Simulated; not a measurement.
# Timings for BaAu2: PBE and r²SCAN

The system is a crystal of composition BaAu2. A run at the r²SCAN level (6 atoms, 10×10×10 k mesh) needed 87 s, on 1 thread of an Intel Xeon Platinum 8375C (Ice Lake). Every run below took under five minutes.

Starting cell: 3 atoms, space group I4/mmm, edges of 5.247 Å, angles of 138.6°, 138.6° and 60°, 20.86 Å³ per atom. Relaxation of cell and atoms, computed with an electronic-structure code. Settings: plane waves to 420 eV with PAW; a 7×7×7 k mesh; no spin polarisation. PBE took 34 s on 1 thread of an Intel Xeon Platinum 8375C (Ice Lake). Result: relaxed volume 28.06 Å³/atom, no gap.

Another cell: 6 atoms, space group I4/mmm, edges of 8.488 Å, angles of 147.8°, 147.8° and 46.2°, 28.85 Å³ per atom. Single point with forces and stress, computed with an electronic-structure code. Settings: plane waves to 500 eV with PAW; a 10×10×10 k mesh; no spin polarisation. r²SCAN took 87 s on 1 thread of an Intel Xeon Platinum 8375C (Ice Lake). Result: no gap, pressure −1.0 GPa, largest force 0.080 eV/Å.

The r²SCAN run was launched with `dft run input.yaml --threads 1 --pin off --max-ram 2560MiB --backend cpu --events-out ev --progress --plain --runs-dir out`.

Each time is the wall time of a single run on a host shared with other jobs, which makes it rough. The times of the program are those of a development build of December 2026. The results hold for the settings shown, and need not be converged.
